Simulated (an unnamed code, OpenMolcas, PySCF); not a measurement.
# CH5BFNO: results and run times by method

CH5BFNO has 10 atoms, and is taken here with a charge of +1 and with spin multiplicity 2. A run at the CCSD(T)/cc-pVDZ level (95 basis functions) took 3.1 min in the unnamed code, on 1 thread of an Arm Neoverse V1.

Neighbour distances include: C–O 1.41 Å, B–F 1.34 Å, B–O 1.36 Å, B–N 1.40 Å. Single points, computed with the unnamed code. Settings: unrestricted. Hardware for each run: 1 thread of an Arm Neoverse V1.

| Method | Basis | Energy (hartree) | Correlation energy (hartree) | Wall time | Notes |
| --- | --- | --- | --- | --- | --- |
| PBE | cc-pVDZ (95 functions) | −295.24000 | – | 19 s |  |
| revPBE | cc-pVDZ (95 functions) | −295.48188 | – | 20 s |  |
| r²SCAN | cc-pVDZ (95 functions) | −295.42831 | – | 32 s |  |
| HF | cc-pVDZ (95 functions) | −294.04006 | – | 6.3 s |  |
| B3LYP | 6-31G* (85 functions) | −295.55860 | – | 15 s |  |
| PBE0 | cc-pVDZ (95 functions) | −295.24959 | – | 17 s |  |
| MP2 | cc-pVDZ (95 functions) | −294.76354 | −0.72348 | 9.9 s | 5 frozen orbitals |
| CCSD(T) | cc-pVDZ (95 functions) | −294.82769 | −0.78763 | 3.1 min | 5 frozen orbitals |

No ratio to PBE/cc-pVDZ is drawn for the higher levels, because of different settings or searches for a lower state. MP2/cc-pVDZ gives 92 % of the correlation energy of CCSD(T)/cc-pVDZ.

The geometry is the same as above. Single points, run with OpenMolcas 26.06. Settings: cc-pVDZ (95 functions); unrestricted. Hardware for each run: 1 thread of an AMD EPYC 7R43 (Zen 3).

| Method | Energy (hartree) |
| --- | --- |
| PBE | −295.24000 |
| r²SCAN | −295.42831 |
| HF | −294.04006 |
| B3LYP | −295.57540 |

The geometry is the same as above. Single points, run with PySCF 2.14.0. Settings: cc-pVDZ (95 functions); unrestricted. Hardware for each run: 1 thread of an Arm Neoverse V2.

| Method | Energy (hartree) |
| --- | --- |
| PBE | −295.24000 |
| r²SCAN | −295.42831 |
| B3LYP | −295.57540 |

The CCSD(T)/cc-pVDZ run was launched with `dft run molecule.yaml --threads 1 --pin off --max-ram 2610MiB --events-out events.jsonl --progress --plain --runs-dir runs`.

Each time is the wall time of a single run on a host shared with other jobs, which makes it rough. The unnamed code was a development build of December 2026, and later builds may differ in speed. Unless noted, its times include a search for a lower state from other starts. The results hold for the settings shown, and need not be converged.
